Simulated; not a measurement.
How long does CCSD(T) take for ZrHO?

ZrHO has 3 atoms, and is taken here with a charge of +1 and with spin multiplicity 3, which need not be its ground state. A run at the CCSD(T)/def2-QZVPP level (168 basis functions) took 31 s, on one NVIDIA H100 GPU and 2 threads of an AMD EPYC 7R13 (Zen 3). Every run below took under a minute.

Neighbour distances: Zr–O 1.86 Å, O–H 0.95 Å. Single points, run with an electronic-structure code. Settings: unrestricted; core potential.

Method    Basis                       Energy (hartree)  Correlation energy (hartree)  Wall time  Hardware                                            Notes
PBE       def2-SVP (50 functions)     −122.46220        –                             6.5 s      1 thread, Intel Xeon 6975P-C (Granite Rapids)
r²SCAN    def2-SVP (50 functions)     −122.51712        –                             22 s       1 thread, Intel Xeon 6975P-C (Granite Rapids)
HF        def2-SVP (50 functions)     −121.69746        –                             0.99 s     1 thread, Intel Xeon 6975P-C (Granite Rapids)
B3LYP     def2-SVP (50 functions)     −122.54580        –                             3.9 s      1 thread, Intel Xeon 6975P-C (Granite Rapids)
PBE0      def2-SVP (50 functions)     −122.43858        –                             4.4 s      1 thread, Intel Xeon 6975P-C (Granite Rapids)
ωB97M-V   def2-SVP (50 functions)     −122.42081        –                             22 s       1 thread, Intel Xeon 6975P-C (Granite Rapids)
B2PLYP    def2-SVP (50 functions)     −122.31106        –                             5.5 s      1 thread, Intel Xeon 6975P-C (Granite Rapids)       5 frozen orbitals
RPA@PBE   def2-SVP (50 functions)     −122.05230        −0.38462                      9.0 s      1 thread, Intel Xeon 6975P-C (Granite Rapids)       5 frozen orbitals
CCSD(T)   def2-SVP (50 functions)     −121.94134        −0.24388                      4.4 s      1 thread, Intel Xeon 6975P-C (Granite Rapids)       5 frozen orbitals
CCSD(T)   def2-QZVPP (168 functions)  −122.13707        −0.32612                      31 s       1 × NVIDIA H100 + 2 threads, AMD EPYC 7R13 (Zen 3)  5 frozen orbitals
CCSDT(Q)  def2-SVP (50 functions)     −121.94267        −0.24520                      28 s       1 thread, Intel Xeon 6975P-C (Granite Rapids)       5 frozen orbitals

No ratio to PBE/def2-SVP is drawn for the higher levels, because of different hardware or settings or searches for a lower state. CCSDT(Q)/def2-SVP lies 1.33 millihartree below CCSD(T)/def2-SVP.

The CCSD(T)/def2-QZVPP run was launched with:
    dft run in.yaml --threads 2 --pin off --events-out ev --progress --plain --max-ram 24576MiB --backend cuda --devices 0, --max-vram 18GiB

Times are wall-clock times, each measured once on a host shared with other jobs, which makes it rough. Other jobs may have used the GPU too. The program was a development build of December 2026, and later builds may differ in speed. Unless noted, its times include a search for a lower state from other starts. Results belong to these settings; their convergence is not shown here.
